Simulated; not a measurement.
# How long does r²SCAN take for BaGe6?

The system is a crystal of composition BaGe6. A relaxation of cell and atoms at the r²SCAN level (14 atoms, 6×6×3 k mesh) finished in 2.2 min, on 4 threads of an Intel Xeon Platinum 8375C (Ice Lake).

Starting cell: 14 atoms, space group Cmcm, edges of 5.893, 5.893 and 12.385 Å, angles of 90°, 90° and 132.3°, 22.73 Å³ per atom. Relaxation of cell and atoms, run with an electronic-structure code. Settings: plane waves to 500 eV with PAW (an earlier set); a 6×6×3 k mesh; no spin polarisation. r²SCAN took 2.2 min on 4 threads of an Intel Xeon Platinum 8375C (Ice Lake). Result: relaxed volume 23.07 Å³/atom, no gap.

Starting cell: 14 atoms, space group Cmcm, edges of 5.949, 5.949 and 12.485 Å, angles of 90°, 90° and 131.6°, 23.60 Å³ per atom. Relaxation of cell and atoms, computed with an electronic-structure code. Settings: plane waves to 420 eV with PAW; an 8×8×4 k mesh; no spin polarisation. PBE took 18 min on 1 thread of an Intel Xeon at 2.5 GHz (Skylake/Cascade Lake). Result: relaxed volume 23.74 Å³/atom, no gap.

The r²SCAN run was launched with `dft run input.yaml --threads 4 --pin off --max-ram 10240MiB --backend cpu --events-out ev --progress --plain --runs-dir out`.

Times are wall-clock times, each measured once on a host shared with other jobs, which makes it rough. The times of the program are those of a development build of December 2026. The results hold for the settings shown, and need not be converged.
